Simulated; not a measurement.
# The cost of calculations on C6H6OSi

C6H6OSi (SMILES C#CC1=C(O)C=C[SiH2]1) has 14 atoms, and is taken here as neutral and with spin multiplicity 1. A run at the r²SCAN-D4/def2-SVP level (146 basis functions) took 4.5 s, on 2 threads of an Arm Neoverse V1.

Neighbour distances include: Si–C 1.89 Å, C–O 1.36 Å, C–C 1.20 to 1.46 Å, Si–H 1.46 Å. Single points, computed with an electronic-structure code. Each one ran with 2 threads of an Arm Neoverse V1.
- r²SCAN-D4 (def2-SVP, 146 functions; no search from other starts): 4.5 s; energy −596.34127 hartree, HOMO–LUMO gap 2.64 eV
- HF (STO-3G, 50 functions): 0.36 s; energy −587.23336 hartree

No cost ratio is given, since the runs differ in settings.

The r²SCAN-D4/def2-SVP run was launched with `dft run input.yaml --threads 2 --pin off --max-ram 5220MiB --events-out events.jsonl --progress --plain --runs-dir runs`.

Times are wall-clock times, each measured once on a shared host, where other jobs can slow it. The program was a development build of December 2026, and later builds may differ in speed. Unless noted, its times include a search for a lower state from other starts. The results hold for the settings shown, and need not be converged.
